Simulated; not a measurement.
# Timings for BN3H4: r²SCAN, CCSD(T) and more

BN3H4 (SMILES NB=NN) has 8 atoms, and is taken here as neutral and with spin multiplicity 1. A run at the CCSD(T)/def2-TZVP level (148 basis functions) needed 62 s, on 1 thread of an Intel Xeon at 2.5 GHz (Skylake/Cascade Lake). Every run below took under five minutes.

Neighbour distances: N–N 1.37 Å, B–N 1.25 to 1.39 Å, N–H 1.00 to 1.02 Å. Single points, run with an electronic-structure code. Each run used 1 thread of an Intel Xeon at 2.5 GHz (Skylake/Cascade Lake).

| Method | Basis | Energy (hartree) | HOMO–LUMO gap (eV) | Wall time | Notes |
| --- | --- | --- | --- | --- | --- |
| r²SCAN-D4 | def2-SVP (76 functions) | −191.25059 | 5.87 | 3.6 s | no search from other starts |
| HF | STO-3G (24 functions) | −187.89333 | – | 0.56 s |  |

No ratio is drawn from the two times, since the runs differ in settings.

Another geometry was used too. Neighbour distances: N–N 1.36 Å, B–N 1.26 to 1.40 Å, N–H 1.02 to 1.03 Å. Single point, run with an electronic-structure code. Settings: def2-TZVP (148 functions). CCSD(T) (4 frozen orbitals) took 62 s on 1 thread of an Intel Xeon at 2.5 GHz (Skylake/Cascade Lake). Result: energy −191.17904 hartree, correlation energy −0.75938 hartree.

The CCSD(T)/def2-TZVP run was launched with `dft run input.yaml --threads 1 --pin off --max-ram 2610MiB --events-out events.jsonl --progress --plain --runs-dir runs`.

Each time is the wall time of a single run on a shared host, where other jobs can slow it. The times of the program are those of a development build of December 2026. Unless noted, its times include a search for a lower state from other starts. Results belong to these settings; their convergence is not shown here.
